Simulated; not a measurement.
# What BLYP and CCSD(T) cost for C5H5NO

C5H5NO (SMILES O=Cc1ccc[nH]1) has 12 atoms, and is taken here as neutral and with spin multiplicity 1. A run at the CCSD(T)/def2-TZVPP level (287 basis functions) finished in 7.5 s, on one NVIDIA H100 GPU and 2 threads of an AMD EPYC 7R13 (Zen 3). Every run below took under ten seconds.

Neighbour distances include: C–O 1.21 Å, C–N 1.35 to 1.37 Å, C–C 1.38 to 1.44 Å, N–H 1.01 Å. Single points, computed with an electronic-structure code. Each run used one NVIDIA H100 GPU and 2 threads of an AMD EPYC 7R13 (Zen 3).

| Method | Basis | Energy (hartree) | Correlation energy (hartree) | HOMO–LUMO gap (eV) | Dipole (D) | Wall time | Notes |
| --- | --- | --- | --- | --- | --- | --- | --- |
| BLYP-D4 | def2-TZVPP (287 functions) | −323.55692 | – | 3.54 | – | 2.3 s |  |
| revPBE-D4 | def2-TZVPP (287 functions) | −323.58257 | – | 3.51 | – | 2.4 s |  |
| B97M-V | def2-TZVPP (287 functions) | −323.61313 | – | 3.92 | – | 4.3 s |  |
| r²SCAN-D4 | def2-TZVPP (287 functions) | −323.45946 | – | 3.87 | 2.86 | 2.9 s | also forces |
| HSE06-D4 | def2-TZVPP (287 functions) | −323.25292 | – | 4.66 | – | 3.5 s |  |
| LC-ωPBE | def2-TZVPP (287 functions) | −323.40762 | – | 10.00 | – | 2.9 s |  |
| PBE0-D4 | def2-TZVPP (287 functions) | −323.27015 | – | 5.43 | – | 3.5 s |  |
| B2PLYP | def2-TZVPP (287 functions) | −323.37454 | – | – | – | 3.6 s | 7 frozen orbitals |
| MP2 | def2-QZVPP (549 functions) | −322.98893 | −1.30183 | – | – | 5.5 s | 7 frozen orbitals |
| RPA@PBE | def2-TZVPP (287 functions) | −323.49487 | −1.89062 | – | – | 3.9 s | 7 frozen orbitals |
| CCSD(T) | def2-TZVPP (287 functions) | −322.96777 | −1.29472 | – | – | 7.5 s | 7 frozen orbitals |

No ratio to BLYP-D4/def2-TZVPP is drawn for the higher levels, because of different settings or a GPU on a shared host.

The CCSD(T)/def2-TZVPP run was launched with `dft run in.yaml --threads 2 --pin off --events-out ev --progress --plain --max-ram 22528MiB --backend cuda --devices 0, --max-vram 18GiB`.

Times are wall-clock times, each measured once on a shared host, where other jobs can slow it. Other jobs may have used the GPU too. The times of the program are those of a development build of December 2026. Unless noted, its times include a search for a lower state from other starts. Results belong to these settings; their convergence is not shown here.
